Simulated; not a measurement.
The cost of calculations on CH3NNaSe

CH3NNaSe (SMILES [NaH-][NH]C=[Se]) has 7 atoms, and is taken here with a charge of −1 and with spin multiplicity 1. A run at the CCSD(T)/def2-SVPD level (123 basis functions) finished in 28 s, on 2 threads of an Arm Neoverse V1.

Neighbour distances include: C–Se 1.85 Å, Na–N 2.30 Å, C–N 1.30 Å, Na–H 2.00 Å. Single points, run with an electronic-structure code. Each run used 2 threads of an Arm Neoverse V1.

Method   Basis                        Energy (hartree)  Correlation energy (hartree)  HOMO–LUMO gap (eV)  Wall time  Notes
PBE0     def2-TZVPD (193 functions)   −2658.09442       –                             4.01                6.9 s      also forces
MP2      def2-TZVPPD (217 functions)  −2656.66308       −0.84098                      –                   6.0 s      12 frozen orbitals
CCSD(T)  def2-SVPD (123 functions)    −2655.99955       −0.63443                      –                   28 s       12 frozen orbitals

No ratio to PBE0/def2-TZVPD is drawn for MP2/def2-TZVPPD or CCSD(T)/def2-SVPD, since the runs differ in settings.

The CCSD(T)/def2-SVPD run was launched with:
    dft run input.yaml --threads 2 --pin off --max-ram 4350MiB --events-out events.jsonl --progress --plain --runs-dir runs

Each time is the wall time of a single run on a shared host, where other jobs can slow it. The program was a development build of December 2026, and later builds may differ in speed. Unless noted, its times include a search for a lower state from other starts. Results belong to these settings; their convergence is not shown here.
